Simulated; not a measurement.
# What LDA and CCSD(T) cost for CH5FOSi

CH5FOSi (SMILES OC[SiH2]F) has 9 atoms, and is taken here as neutral and with spin multiplicity 1. A run at the CCSD(T)/def2-TZVPP level (205 basis functions) finished in 96 s, on 2 threads of an Arm Neoverse V1. Every run below took under five minutes.

Neighbour distances include: Si–F 1.61 Å, Si–C 1.88 Å, C–O 1.42 Å, Si–H 1.48 to 1.49 Å. Single points, computed with an electronic-structure code. Hardware for each run: 2 threads of an Arm Neoverse V1.

| Method | Basis | Energy (hartree) | Correlation energy (hartree) | HOMO–LUMO gap (eV) | Dipole (D) | Wall time | Notes |
| --- | --- | --- | --- | --- | --- | --- | --- |
| LDA | def2-TZVPP (205 functions) | −503.09872 | – | 5.14 | – | 1.4 s |  |
| BLYP-D4 | def2-TZVPP (205 functions) | −505.79056 | – | 5.27 | – | 2.3 s |  |
| B97M-V | def2-TZVPP (205 functions) | −505.69067 | – | 5.97 | – | 12 s |  |
| r²SCAN-D4 | def2-TZVPP (205 functions) | −505.69685 | – | 6.04 | 1.14 | 6.0 s | also forces |
| CAM-B3LYP-D4 | def2-TZVPP (205 functions) | −505.77107 | – | 10.11 | – | 3.7 s |  |
| HSE06-D4 | def2-TZVPP (205 functions) | −505.46446 | – | 6.93 | – | 3.4 s |  |
| PBE0-D4 | def2-TZVPP (205 functions) | −505.48136 | – | 7.71 | – | 3.2 s |  |
| B2PLYP | def2-TZVPP (205 functions) | −505.56747 | – | – | – | 6.0 s | 8 frozen orbitals |
| MP2 | def2-QZVPP (391 functions) | −505.04501 | −0.85378 | – | – | 23 s | 8 frozen orbitals |
| RPA@PBE | def2-TZVPP (205 functions) | −505.38957 | −1.26990 | – | – | 6.5 s | 8 frozen orbitals |
| CCSD(T) | def2-TZVPP (205 functions) | −505.01679 | −0.84535 | – | – | 96 s | 8 frozen orbitals |

At the same numerical settings on the same kind of machine, B2PLYP/def2-TZVPP took about 4.5 times as long as LDA/def2-TZVPP, RPA@PBE/def2-TZVPP about 4.8 times and CCSD(T)/def2-TZVPP about 71 times. No ratio to LDA/def2-TZVPP is drawn for r²SCAN-D4/def2-TZVPP or MP2/def2-QZVPP, since the runs differ in settings.

The CCSD(T)/def2-TZVPP run was launched with `dft run in.yaml --threads 2 --pin off --events-out ev --progress --plain --max-ram 4352MiB`.

Times are wall-clock times, each measured once on a host shared with other jobs, which makes it rough. The times of the program are those of a development build of December 2026. Unless noted, its times include a search for a lower state from other starts. Results belong to these settings; their convergence is not shown here.
